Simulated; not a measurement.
Ga65P63: results and run times by method

The system is a supercell of composition Ga65P63 with a charge of −1 per cell. A run at the HSE06 level (128 atoms, 1×1×1 shifted k mesh) needed 5.1 min, on one NVIDIA H100 GPU and 4 threads of an AMD EPYC 7R13 (Zen 3), building on an earlier run. Every run below took under ten minutes.

Cell: 128 atoms, edges of 15.420 Å, angles of 60°, 20.25 Å³ per atom. Single points with forces, computed with an electronic-structure code. Settings: spin-polarised; total moment held. Each run used one NVIDIA H100 GPU and 4 threads of an AMD EPYC 7R13 (Zen 3).

Method  Basis                         k mesh         Gap (eV)  Largest force (eV/Å)  Net moment (μB)  Wall time  Notes
PBE     PAW (an earlier set), 420 eV  2×2×2 shifted  none      0.345                 1.00             1.7 min    started from an earlier run; also populations, field gradients and analysis of states
r²SCAN  PAW (an earlier set), 500 eV  2×2×2 shifted  0.01      0.137                 1.00             44 s
HSE06   PAW (an earlier set), 420 eV  1×1×1 shifted  –         0.276                 –                5.1 min    started from an earlier run; also populations, field gradients and analysis of states

No ratio to PBE is drawn for r²SCAN or HSE06, since the runs differ in settings. At one k point in this cell, the results of HSE06 may be off.

Each time is the wall time of a single run on a host shared with other jobs, which makes it rough. Other jobs may have used the GPU too. The program was a development build of December 2026, and later builds may differ in speed. With spin, its times can include a search for a lower state. Gaps lie between the cell's highest filled and lowest empty level on the k mesh. The results hold for the settings shown, and need not be converged.
